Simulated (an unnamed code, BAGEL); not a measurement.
C3H3FO at 4 levels of theory: results, times and hardware

C3H3FO (SMILES FC=C1CO1) has 8 atoms, and is taken here as neutral and with spin multiplicity 1. A run at the B3LYP/6-31G* level (76 basis functions) finished in 6.6 s in BAGEL, on 1 thread of an Arm Neoverse V2. Every run below took under ten seconds.

Neighbour distances: C–F 1.35 Å, C–O 1.34 to 1.43 Å, C–C 1.31 to 1.44 Å, C–H 1.08 Å. Single points, computed with BAGEL 1.2.2. Settings: 6-31G* (76 functions); density fitting with qzvpp-jkfit. Each run used 1 thread of an Arm Neoverse V2.

Method  Energy (hartree)  HOMO–LUMO gap (eV)  Dipole (D)  Wall time
HF      −289.53678        15.37               3.57        1.2 s
B3LYP   −291.07548        7.54                2.85        6.6 s
PBE0    −290.76872        8.05                2.91        6.3 s

No ratio to HF is drawn for B3LYP or PBE0, because of a very short run.

Neighbour distances: C–F 1.35 Å, C–O 1.34 to 1.43 Å, C–C 1.31 to 1.44 Å, C–H 1.08 Å. Single point, computed with the unnamed code. Settings: def2-SVP (85 functions); no search from other starts. r²SCAN-D4 took 0.68 s on 2 threads of an Intel Xeon 6975P-C (Granite Rapids). Result: energy −290.71663 hartree.

The B3LYP/6-31G* run was launched with:
    BAGEL_NUM_THREADS=1 BAGEL dft.json > dft.out

Times are wall-clock times, each measured once on a host shared with other jobs, which makes it rough. The times of the unnamed code are those of a development build of December 2026. Results belong to these settings; their convergence is not shown here.
